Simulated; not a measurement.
# How long does CCSD(T) take for NaAsH2O?

NaAsH2O has 5 atoms, and is taken here as neutral and with spin multiplicity 1. A run at the CCSD(T)/def2-TZVPP level (139 basis functions) finished in 35 s, on 2 threads of an Arm Neoverse V1. Every run below took under a minute.

Neighbour distances include: Na–As 2.69 Å, As–O 1.92 Å, Na–O 2.16 Å, As–H 1.54 Å. Single points, computed with an electronic-structure code. Settings: def2-TZVPP (139 functions). Hardware for each run: 2 threads of an Arm Neoverse V1.
- PBE-D4: 1.9 s; energy −2474.11843 hartree
- r²SCAN-D4: 3.8 s; energy −2474.57146 hartree
- B3LYP-D4: 2.8 s; energy −2474.71170 hartree
- PBE0-D4: 2.5 s; energy −2474.19388 hartree, HOMO–LUMO gap 2.94 eV
- ωB97M-V: 10 s; energy −2474.48218 hartree
- CCSD(T) (11 frozen orbitals): 35 s; energy −2472.85315 hartree, correlation energy −0.72345 hartree

At the same numerical settings on the same kind of machine, r²SCAN-D4 took about 2.0 times as long as PBE-D4, ωB97M-V about 5.3 times and CCSD(T) about 18 times.

The CCSD(T) run was launched with `dft run in.yaml --threads 2 --pin off --events-out ev --progress --plain --max-ram 4352MiB`.

Each time is the wall time of a single run on a host shared with other jobs, which makes it rough. The times of the program are those of a development build of December 2026. Unless noted, its times include a search for a lower state from other starts. The results hold for the settings shown, and need not be converged.
